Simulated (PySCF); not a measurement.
# C6H10 at 5 levels of theory: results, times and hardware

C6H10 (SMILES C1CC2(C1)CC2) has 16 atoms, and is taken here as neutral and with spin multiplicity 1. An NMR calculation at the B3LYP/pcSseg-1 level (152 basis functions) needed 13 s in PySCF, on 1 thread of an Arm Neoverse V1. Every run below took under a minute.

Neighbour distances: C–C 1.49 to 1.54 Å, C–H 1.09 to 1.10 Å. NMR calculations, computed with PySCF 2.14.0 (with in-house routines). Settings: pcSseg-1 (152 functions); density fitting. Each run used 1 thread of an Arm Neoverse V1.
- KT3: 21 s; mean C shielding 158.0 ppm, mean H shielding 29.92 ppm, HOMO–LUMO gap 7.10 eV
- PBE: 21 s; mean C shielding 156.3 ppm, mean H shielding 29.82 ppm, HOMO–LUMO gap 7.12 eV
- B3LYP: 13 s; mean C shielding 156.2 ppm, mean H shielding 30.04 ppm, HOMO–LUMO gap 8.70 eV
- B97-2: 14 s; mean C shielding 161.4 ppm, mean H shielding 30.04 ppm, HOMO–LUMO gap 9.01 eV
- PBE0: 13 s; mean C shielding 162.4 ppm, mean H shielding 29.93 ppm, HOMO–LUMO gap 9.23 eV

On like hardware and at like settings, PBE0 took about 0.63 times as long as KT3. A ratio under one can come from fewer iterations or a quieter host.

Times are wall-clock times, each measured once on a shared host, where other jobs can slow it. Results belong to these settings; their convergence is not shown here.
